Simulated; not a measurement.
# What PBE and r²SCAN cost for Sr2N

The system is a crystal of composition Sr2N. A relaxation of cell and atoms at the r²SCAN level (3 atoms, 15×15×15 k mesh) needed 4.2 min, on 1 thread of an Arm Neoverse V2. Every run below took under five minutes.

Starting cell: 3 atoms, space group R-3m, edges of 7.341 Å, angles of 30.3°, 29.80 Å³ per atom. Relaxations of cell and atoms, run with an electronic-structure code. Settings: no spin polarisation.

| Method | Basis | k mesh | Relaxed volume (Å³/atom) | Gap (eV) | Wall time | Hardware |
| --- | --- | --- | --- | --- | --- | --- |
| PBE | PAW, 420 eV | 12×12×12 | 29.82 | none | 4.1 min | 1 thread, Intel Xeon at 2.5 GHz (Skylake/Cascade Lake) |
| r²SCAN | PAW, 500 eV | 15×15×15 | 29.81 | none | 4.2 min | 1 thread, Arm Neoverse V2 |

No ratio is drawn from the two times, since the runs differ in hardware and settings.

The r²SCAN run was launched with `dft run input.yaml --threads 1 --pin off --max-ram 2560MiB --backend cpu --events-out ev --progress --plain --runs-dir out`.

Times are wall-clock times, each measured once on a shared host, where other jobs can slow it. The times of the program are those of a development build of December 2026. The results hold for the settings shown, and need not be converged.
